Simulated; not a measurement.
GeH2SOF2: results and run times by method

GeH2SOF2 (SMILES [OH][Ge]([F])([F])[SH]) has 7 atoms, and is taken here as neutral and with spin multiplicity 1. A run at the CCSD(T)/def2-TZVPP level (211 basis functions) finished in 1.9 min, on 4 threads of an Arm Neoverse V2. Every run below took under five minutes.

Neighbour distances include: Ge–S 2.17 Å, Ge–F 1.72 Å, Ge–O 1.74 Å, S–H 1.35 Å. Single points, run with an electronic-structure code. Each run used 4 threads of an Arm Neoverse V2.

Method      Basis                        Energy (hartree)  Correlation energy (hartree)  HOMO–LUMO gap (eV)  Dipole (D)  Wall time  Notes
LDA         def2-TZVPP (211 functions)   −2745.25985       –                             5.02                –           0.90 s
BLYP-D4     def2-TZVPP (211 functions)   −2751.63084       –                             5.04                –           1.6 s
B97M-V      def2-TZVPP (211 functions)   −2751.00622       –                             5.94                –           6.5 s
r²SCAN-D4   def2-TZVPP (211 functions)   −2751.44268       –                             5.85                2.03        4.0 s      also forces
HF          aug-cc-pVTZ (293 functions)  −2748.12455       –                             –                   –           19 s
HSE06-D4    def2-TZVPP (211 functions)   −2750.90714       –                             6.78                –           2.9 s
PBE0-D4     def2-TZVPP (211 functions)   −2750.92507       –                             7.56                –           2.6 s
r²SCAN0-D4  def2-TZVPP (211 functions)   −2751.37871       –                             7.98                –           4.4 s
PBE-QIDH    def2-TZVPP (211 functions)   −2750.48106       –                             –                   –           4.1 s      17 frozen orbitals
MP2         def2-QZVPP (390 functions)   −2749.66630       −1.50835                      –                   –           13 s       17 frozen orbitals
RPA@PBE     def2-TZVPP (211 functions)   −2749.76653       −1.76080                      –                   –           3.7 s      17 frozen orbitals
CCSD(T)     def2-TZVPP (211 functions)   −2749.30563       −1.21457                      –                   –           1.9 min    17 frozen orbitals

With matching settings and hardware, PBE-QIDH/def2-TZVPP took about 2.5 times as long as BLYP-D4/def2-TZVPP, RPA@PBE/def2-TZVPP about 2.2 times and CCSD(T)/def2-TZVPP about 71 times. No ratio to BLYP-D4/def2-TZVPP is drawn for r²SCAN-D4/def2-TZVPP or MP2/def2-QZVPP, since the runs differ in settings.

The CCSD(T)/def2-TZVPP run was launched with:
    dft run in.yaml --threads 4 --pin off --events-out ev --progress --plain --max-ram 10444MiB

Each time is the wall time of a single run on a host shared with other jobs, which makes it rough. The times of the program are those of a development build of December 2026. Unless noted, its times include a search for a lower state from other starts. Results belong to these settings; their convergence is not shown here.
